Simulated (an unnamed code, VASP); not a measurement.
Timings for Zn12HSe12: PBEsol, HSE06 and more

The system is a supercell of composition Zn12HSe12. A run at the HSE06 level (25 atoms, 1×1×1 shifted k mesh) took 30 s in the unnamed code, on one NVIDIA H100 GPU and 4 threads of an AMD EPYC 7R13 (Zen 3).

Cell: 25 atoms, edges of 7.967, 7.967 and 11.950 Å, angles of 60°, 21.45 Å³ per atom. Single points with forces, populations and analysis of states, run with the unnamed code. Settings: a 1×1×1 shifted k mesh; spin-polarised; symmetry off.

Method  Basis        Gap (eV)  Largest force (eV/Å)  Net moment (μB)  Wall time  Hardware
r²SCAN  PAW, 500 eV  1.25      0.095                 1.00             55 s       4 threads, AMD EPYC 7R13 (Zen 3)
HSE06   PAW, 420 eV  –         0.231                 –                30 s       1 × NVIDIA H100 + 4 threads, AMD EPYC 7R13 (Zen 3)

No ratio is drawn from the two times, since the runs differ in hardware and settings. At one k point in this cell, the results of HSE06 may be off.

The cell is the same as above. Single points with forces, stress and populations, run with VASP 6.6.1. Settings: a 1×1×1 shifted k mesh; spin-polarised; symmetry off. Each run used 1 MPI rank on an Intel Xeon Platinum 8259CL (Cascade Lake).

Method  Basis                    Pressure (GPa)  Largest force (eV/Å)  Net moment (μB)  Notes
PBEsol  PAW (H, Se, Zn), 400 eV  1.1             0.030                 1.00             also fields on a grid
r²SCAN  PAW (H, Se, Zn), 440 eV  2.2             0.111                 1.00

r²SCAN includes a first step with PBE.

The HSE06 run was launched with:
    dft run in.yaml --threads 4 --pin off --max-ram 61750MiB --runs-dir r --events-out ev --progress --plain --backend cuda --devices 0, --max-vram 37GiB

Each time is the wall time of a single run on a shared host, where other jobs can slow it. Other jobs may have used the GPU too. The unnamed code was a development build of December 2026, and later builds may differ in speed. With spin, its times can include a search for a lower state. Gaps lie between the cell's highest filled and lowest empty level on the k mesh. The 1×1×1 mesh is coarse, and a denser one would cost more. The results hold for the settings shown, and need not be converged.
